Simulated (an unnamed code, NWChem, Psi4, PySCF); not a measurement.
# C3H8O2 at 17 levels of theory: results, times and hardware

C3H8O2 (SMILES COCOC) has 13 atoms, and is taken here as neutral and with spin multiplicity 3, which need not be its ground state. A run at the CCSD(T)/cc-pVDZ level (110 basis functions) needed 9.6 min in the unnamed code, on 1 thread of an Arm Neoverse V1.

Neighbour distances: C–O 1.39 to 1.41 Å, C–H 1.09 to 1.10 Å. Single points, computed with the unnamed code. Settings: cc-pVDZ (110 functions); unrestricted. Hardware for each run: 1 thread of an Arm Neoverse V1.

| Method | Energy (hartree) | Correlation energy (hartree) | Wall time | Notes |
| --- | --- | --- | --- | --- |
| PBE | −268.95462 | – | 45 s |  |
| SVWN5 | −267.08147 | – | 23 s |  |
| r²SCAN | −269.11776 | – | 2.7 min |  |
| HF | −267.65372 | – | 47 s |  |
| B3LYP | −269.26441 | – | 70 s |  |
| CAM-B3LYP | −269.12541 | – | 59 s |  |
| PBE0 | −268.95256 | – | 2.4 min |  |
| B2PLYP | −268.97267 | – | 36 s | 5 frozen orbitals |
| MP2 | −268.43131 | −0.77758 | 40 s | 5 frozen orbitals |
| RPA@PBE | −268.90884 | −1.35941 | 87 s | 5 frozen orbitals |
| CCSD(T) | −268.52514 | −0.87142 | 9.6 min | 5 frozen orbitals |

No ratio to PBE is drawn for the higher levels, because of different settings or searches for a lower state. MP2 gives 89 % of the correlation energy of CCSD(T).

The geometry is the same as above. Single points, run with Psi4 1.11. Settings: cc-pVDZ (110 functions); unrestricted.

| Method | Energy (hartree) | Correlation energy (hartree) | Dipole (D) | Hardware | Notes |
| --- | --- | --- | --- | --- | --- |
| PBE | −268.95462 | – | 0.22 | 1 thread, AMD EPYC 7R43 (Zen 3) |  |
| r²SCAN | −269.11777 | – | 0.15 | 1 thread, Intel Xeon 6975P-C (Granite Rapids) | also forces |
| HF | −267.61384 | – | 0.35 | 1 thread, AMD EPYC 9R14 (Zen 4) | also forces |
| ωB97X-V | −269.14460 | – | 0.24 | 1 thread, Intel Xeon Platinum 8488C (Sapphire Rapids) |  |
| DSD-PBEP86 | −268.69257 | – | – | 1 thread, Intel Xeon 6975P-C (Granite Rapids) | 5 frozen orbitals; density fitting for correlation |
| MP2 | −268.43254 | −0.81870 | – | 1 thread, AMD EPYC 9R14 (Zen 4) | 5 frozen orbitals |
| MP3 | −268.46839 | −0.85455 | – | 1 thread, Intel Xeon 6975P-C (Granite Rapids) | 5 frozen orbitals |

No ratio to PBE is drawn for the higher levels, since the runs differ in hardware and settings.

The geometry is the same as above. Single points, run with NWChem 7.3.0. Settings: cc-pVDZ (110 functions); unrestricted.

| Method | Energy (hartree) | Correlation energy (hartree) | Dipole (D) | Hardware | Notes |
| --- | --- | --- | --- | --- | --- |
| PBE | −268.95462 | – | 0.20 | 1 thread, Intel Xeon Platinum 8488C (Sapphire Rapids) |  |
| r²SCAN | −269.11773 | – | 0.14 | 1 thread, Intel Xeon Platinum 8375C (Ice Lake) |  |
| HF | −267.65371 | – | 4.00 | 1 thread, Intel Xeon Platinum 8488C (Sapphire Rapids) |  |
| ωB97X | −269.15625 | – | 0.26 | 1 thread, Intel Xeon Platinum 8375C (Ice Lake) |  |
| B2PLYP | −268.97397 | – | – | 1 thread, Intel Xeon Platinum 8375C (Ice Lake) | 5 frozen orbitals |
| MP2 | −268.43130 | −0.77759 | – | 1 thread, Intel Xeon Platinum 8488C (Sapphire Rapids) | 5 frozen orbitals |

The geometry is the same as above. Single points, run with PySCF 2.14.0. Settings: cc-pVDZ (110 functions); unrestricted. Each run used 1 thread of an Arm Neoverse V1.

| Method | Energy (hartree) | Dipole (D) | Notes |
| --- | --- | --- | --- |
| revPBE | −269.19354 | 0.20 |  |
| M06-L | −269.22063 | 0.42 |  |
| B3LYP | −269.26441 | 0.21 |  |
| B2PLYP | −268.97206 | – | 5 frozen orbitals |

The CCSD(T) run was launched with `dft run run.yaml --threads 1 --pin off --max-ram 3480MiB --events-out events.jsonl --progress --plain --runs-dir runs`.

Times are wall-clock times, each measured once on a shared host, where other jobs can slow it. The times of the unnamed code are those of a development build of December 2026. Unless noted, its times include a search for a lower state from other starts. Results belong to these settings; their convergence is not shown here.
